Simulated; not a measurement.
# What PBEsol and HSE06 cost for AgBr

The system is a periodic cell of composition AgBr. A run at the HSE06 level (64 atoms, 1×1×1 k mesh) needed 18 min, on 7 threads of an Arm Neoverse V2.

Cell: 64 atoms, space group Fm-3m, edges of 11.350 Å, angles of 90°, 22.84 Å³ per atom. Single points with forces, populations and analysis of states, run with an electronic-structure code. Settings: no spin polarisation.

| Method | Basis | k mesh | Gap (eV) | Wall time | Hardware | Notes |
| --- | --- | --- | --- | --- | --- | --- |
| PBEsol | PAW, 420 eV | 1×1×1 shifted | 1.62 | 14 s | 1 × NVIDIA GB300 + 8 threads, Arm Neoverse V2 | symmetry off; also stress |
| r²SCAN | PAW, 500 eV | 1×1×1 shifted | 2.35 | 20 s | 1 × NVIDIA GB300 + 8 threads, Arm Neoverse V2 | symmetry off |
| HSE06 | PAW, 420 eV | 1×1×1 | 2.02 | 18 min | 7 threads, Arm Neoverse V2 |  |
| HSE06 | PAW, 420 eV | 1×1×1 shifted | 3.08 | 81 s | 1 × NVIDIA GB300 + 8 threads, Arm Neoverse V2 | symmetry off |

No ratio to PBEsol is drawn for r²SCAN, HSE06 (CPU) or HSE06 (GPU), since the runs differ in hardware or settings. The gap is 1.46 eV wider with HSE06 (GPU) than with PBEsol.

The HSE06 (CPU) run was launched with `dft run in.yaml --threads 7 --pin off --max-ram 13300MiB --runs-dir r --events-out ev --progress --plain`.

Each time is the wall time of a single run on a shared host, where other jobs can slow it. Other jobs may have used the GPU too. The program was a development build of December 2026, and later builds may differ in speed. Gaps are read on the k mesh, which can miss the band edges. The results hold for the settings shown, and need not be converged.
